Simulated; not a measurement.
# The cost of calculations on SiNH4Te

SiNH4Te has 7 atoms, and is taken here with a charge of +1 and with spin multiplicity 1. A run at the CCSD(T)/def2-TZVPP level (179 basis functions) finished in 54 s, on 2 threads of an Arm Neoverse V2. Every run below took under a minute.

Neighbour distances include: Si–Te 2.37 Å, N–Te 2.20 Å, Si–N 1.63 Å, Si–H 1.47 Å. No bond of normal length joins SiNH2Te and H2, which come within 2.02 Å. Single points, computed with an electronic-structure code. Settings: def2-TZVPP (179 functions); core potential. Each one ran with 2 threads of an Arm Neoverse V2.

| Method | Energy (hartree) | Correlation energy (hartree) | HOMO–LUMO gap (eV) | Wall time | Notes |
| --- | --- | --- | --- | --- | --- |
| PBE-D4 | −614.15139 | – | – | 1.6 s |  |
| r²SCAN-D4 | −614.41173 | – | – | 3.5 s |  |
| B3LYP-D4 | −614.48466 | – | – | 2.4 s |  |
| PBE0-D4 | −614.19042 | – | 3.39 | 2.3 s |  |
| ωB97M-V | −614.28456 | – | – | 8.5 s |  |
| CCSD(T) | −613.22641 | −0.82061 | – | 54 s | 10 frozen orbitals |

With matching settings and hardware, r²SCAN-D4 took about 2.1 times as long as PBE-D4, ωB97M-V about 5.2 times and CCSD(T) about 33 times.

The CCSD(T) run was launched with `dft run in.yaml --threads 2 --pin off --events-out ev --progress --plain --max-ram 4352MiB`.

Times are wall-clock times, each measured once on a host shared with other jobs, which makes it rough. The program was a development build of December 2026, and later builds may differ in speed. Unless noted, its times include a search for a lower state from other starts. The results hold for the settings shown, and need not be converged.
